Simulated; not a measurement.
What PBE and PBE0 cost for C10H18CoO6

C10H18CoO6 has 35 atoms, and is taken here with a charge of −1 and with spin multiplicity 3, which need not be its ground state. A run at the PBE0-D4/def2-TZVP level (649 basis functions) finished in 8.5 s, on one NVIDIA H100 GPU and 2 threads of an AMD EPYC 7R13 (Zen 3), building on an earlier run. Every run below took under ten seconds.

Neighbour distances include: Co–O 2.02 Å, C–O 1.28 Å, C–C 1.41 to 1.51 Å, O–H 0.98 Å. No bond of normal length joins C10H14CoO4, H2O and H2O, which come within 2.00 Å. Single points, computed with an electronic-structure code. Settings: def2-TZVP (649 functions); unrestricted; no search from other starts; density fitting; started from an earlier run. Each one ran with one NVIDIA H100 GPU and 2 threads of an AMD EPYC 7R13 (Zen 3).

Method   Energy (hartree)  Wall time
PBE-D4   −2225.35552       6.5 s
PBE0-D4  −2225.36693       8.5 s

No ratio is drawn from the two times, because of a start from an earlier run. The highest filled level lies above zero in at least one run, where the extra charge is then held only by the finite basis. ⟨S²⟩ of the unrestricted determinant reaches 2.52, against 2.00 for a pure spin state.

The PBE0-D4 run was launched with:
    dft run in.yaml --threads 2 --pin off --events-out ev --progress --plain --max-ram 22528MiB --backend cuda --devices 0, --max-vram 18GiB

Times are wall-clock times, each measured once on a host shared with other jobs, which makes it rough. Other jobs may have used the GPU too. The program was a development build of December 2026, and later builds may differ in speed. Results belong to these settings; their convergence is not shown here.
